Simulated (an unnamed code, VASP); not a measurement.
# NaNbSe3: PBEsol and r²SCAN

The system is a crystal of composition NaNbSe3. A relaxation of cell and atoms at the r²SCAN+rVV10 level (10 atoms, 4×4×4 k mesh) finished in 2.4 min in the unnamed code, on 4 threads of an Arm Neoverse V2.

Starting cell: 10 atoms, space group R-3, edges of 7.437 Å, angles of 54.1°, 25.11 Å³ per atom. Relaxation of cell and atoms, run with the unnamed code. Further output: fields on a grid. Settings: plane waves to 500 eV with PAW; a 4×4×4 k mesh; no spin polarisation. r²SCAN+rVV10 took 2.4 min on 4 threads of an Arm Neoverse V2. Result: relaxed volume 25.51 Å³/atom, gap 1.21 eV.

The cell is the same as at the start above. Single point with forces and stress, run with VASP 6.6.1. Settings: plane waves to 500 eV with PAW (Na_pv, Nb_sv, Se); a 4×4×4 k mesh; no spin polarisation. PBEsol result: gap 0.92 eV, pressure 0.0 GPa.

The r²SCAN+rVV10 run was launched with `dft run input.yaml --threads 4 --pin off --max-ram 4608MiB --backend cpu --events-out ev --progress --plain --runs-dir out`.

Times are wall-clock times, each measured once on a host shared with other jobs, which makes it rough. The unnamed code was a development build of December 2026, and later builds may differ in speed. Gaps are read on the k mesh, which can miss the band edges. The results hold for the settings shown, and need not be converged.
